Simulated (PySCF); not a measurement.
# What BP86 and TPSSh cost for C2H4LaO2

C2H4LaO2 has 9 atoms, and is taken here with a charge of +3 and with spin multiplicity 1. A run at the TPSSh level (109 basis functions) took 8.8 s in PySCF, on 2 threads of an Arm Neoverse V1, building on an earlier run. Every run below took under ten seconds.

Neighbour distances: La–O 2.32 Å, C–O 1.25 Å, C–H 1.11 Å. Single points with forces, computed with PySCF 2.14.0. Settings: La lcecp-1-SVP with ECP46, O def2-SVP, C def2-SVP, H def2-SVP (109 functions); density fitting; started from an earlier run. Each one ran with 2 threads of an Arm Neoverse V1.

| Method | Energy (hartree) | HOMO–LUMO gap (eV) | Wall time |
| --- | --- | --- | --- |
| BP86 | −259.38071 | 3.35 | 6.9 s |
| revPBE | −259.30445 | 3.21 | 6.8 s |
| HF | −257.75012 | 12.84 | 2.9 s |
| TPSSh | −259.34541 | 4.42 | 8.8 s |

No ratio to BP86 is drawn for TPSSh, because of a start from an earlier run.

The TPSSh run was launched with `OMP_NUM_THREADS=2 python run.py`.

Times are wall-clock times, each measured once on a shared host, where other jobs can slow it. Results belong to these settings; their convergence is not shown here.
